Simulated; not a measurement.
# How long does r²SCAN take for TaAu2?

The system is a crystal of composition TaAu2. A relaxation of cell and atoms at the r²SCAN level (3 atoms, 12×12×16 k mesh) needed 3.5 min, on 1 thread of an Arm Neoverse V1. Every run below took under five minutes.

Starting cell: 3 atoms, space group P6/mmm, edges of 4.705, 4.705 and 2.769 Å, angles of 90°, 90° and 120°, 17.70 Å³ per atom. Relaxation of cell and atoms, computed with an electronic-structure code. Settings: plane waves to 500 eV with PAW; a 12×12×16 k mesh; no spin polarisation. r²SCAN took 3.5 min on 1 thread of an Arm Neoverse V1. Result: relaxed volume 17.11 Å³/atom, no gap.

Starting cell: 3 atoms, space group P6/mmm, edges of 4.665, 4.665 and 2.754 Å, angles of 90°, 90° and 120°, 17.30 Å³ per atom. Relaxation of cell and atoms, computed with an electronic-structure code. Settings: plane waves to 420 eV with PAW; a 12×12×16 k mesh; no spin polarisation. PBEsol took 2.3 min on 1 thread of an Arm Neoverse N1. Result: relaxed volume 16.79 Å³/atom, no gap.

The r²SCAN run was launched with `dft run input.yaml --threads 1 --pin off --max-ram 2560MiB --backend cpu --events-out ev --progress --plain --runs-dir out`.

Each time is the wall time of a single run on a shared host, where other jobs can slow it. The program was a development build of December 2026, and later builds may differ in speed. The results hold for the settings shown, and need not be converged.
